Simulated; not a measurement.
# How long does CCSD(T) take for CHBFNS?

CHBFNS has 6 atoms, and is taken here as neutral and with spin multiplicity 1. A run at the CCSD(T)/def2-TZVPP level (180 basis functions) finished in 98 s, on 2 threads of an Arm Neoverse N1. Every run below took under five minutes.

Neighbour distances include: C–S 1.78 Å, B–S 1.88 Å, C–F 1.30 Å, C–N 1.27 Å. Single points, run with an electronic-structure code. Hardware for each run: 2 threads of an Arm Neoverse N1.

| Method | Basis | Energy (hartree) | Correlation energy (hartree) | HOMO–LUMO gap (eV) | Dipole (D) | Wall time | Notes |
| --- | --- | --- | --- | --- | --- | --- | --- |
| BLYP-D4 | def2-TZVPP (180 functions) | −616.40260 | – | 3.23 | – | 3.4 s |  |
| revPBE-D4 | def2-TZVPP (180 functions) | −616.31663 | – | 3.30 | – | 3.1 s |  |
| B97M-V | def2-TZVPP (180 functions) | −616.30205 | – | 3.93 | – | 17 s |  |
| r²SCAN-D4 | def2-TZVPP (180 functions) | −616.30076 | – | 3.80 | 1.28 | 8.5 s | also forces |
| HSE06-D4 | def2-TZVPP (180 functions) | −616.04550 | – | 4.67 | – | 5.5 s |  |
| PBE0-D4 | def2-TZVPP (180 functions) | −616.06311 | – | 5.46 | – | 4.7 s |  |
| r²SCANh-D4 | def2-TZVPP (180 functions) | −616.28603 | – | 4.60 | – | 8.5 s |  |
| PBE-QIDH | def2-TZVPP (180 functions) | −615.93778 | – | – | – | 8.5 s | 9 frozen orbitals |
| MP2 | cc-pVTZ-DK (168 functions) | −616.79932 | −0.94503 | – | – | 5.0 s | no frozen orbitals; density fitting; also forces |
| RPA@PBE | def2-TZVPP (180 functions) | −615.91415 | −1.33533 | – | – | 7.5 s | 9 frozen orbitals |
| CCSD(T) | def2-TZVPP (180 functions) | −615.55232 | −0.91054 | – | – | 98 s | 9 frozen orbitals |

At the same numerical settings on the same kind of machine, PBE-QIDH/def2-TZVPP took about 2.5 times as long as BLYP-D4/def2-TZVPP, RPA@PBE/def2-TZVPP about 2.2 times and CCSD(T)/def2-TZVPP about 29 times. No ratio to BLYP-D4/def2-TZVPP is drawn for r²SCAN-D4/def2-TZVPP or MP2/cc-pVTZ-DK, since the runs differ in settings.

The CCSD(T)/def2-TZVPP run was launched with `dft run in.yaml --threads 2 --pin off --events-out ev --progress --plain --max-ram 4352MiB`.

Each time is the wall time of a single run on a host shared with other jobs, which makes it rough. The times of the program are those of a development build of December 2026. Unless noted, its times include a search for a lower state from other starts. Results belong to these settings; their convergence is not shown here.
